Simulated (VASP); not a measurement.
# SiO2: results and run times by method

The system is a crystal of composition SiO2. A relaxation of cell and atoms at the r²SCAN level (6 atoms, 6×6×6 k mesh) needed 13 min in VASP, with 1 MPI rank on an Intel Xeon Platinum 8259CL (Cascade Lake).

Starting cell: 6 atoms, space group Fd-3m, edges of 5.035 Å, angles of 60°, 15.04 Å³ per atom. Relaxations of cell and atoms, computed with VASP 6.6.1. Settings: plane waves to 600 eV with PAW (O, Si); a 6×6×6 k mesh; no spin polarisation.

| Method | Relaxed volume (Å³/atom) | Gap (eV) | Wall time | Hardware |
| --- | --- | --- | --- | --- |
| PBE | 17.32 | 5.37 | 59 s | 1 MPI rank, Intel Xeon 6975P-C (Granite Rapids) |
| r²SCAN | 16.91 | 6.04 | 13 min | 1 MPI rank, Intel Xeon Platinum 8259CL (Cascade Lake) |

No cost ratio is given, since the runs differ in hardware. The cell relaxes to 16.91 Å³ per atom with r²SCAN, against 17.32 with PBE. The time of r²SCAN includes a first step with PBE, which took 40 s.

Each step of the r²SCAN run was launched with `mpirun -np 1 vasp_std > vasp.out`.

Each time is the wall time of a single run on a shared host, where other jobs can slow it. Gaps are read on the k mesh, which can miss the band edges. The results hold for the settings shown, and need not be converged.
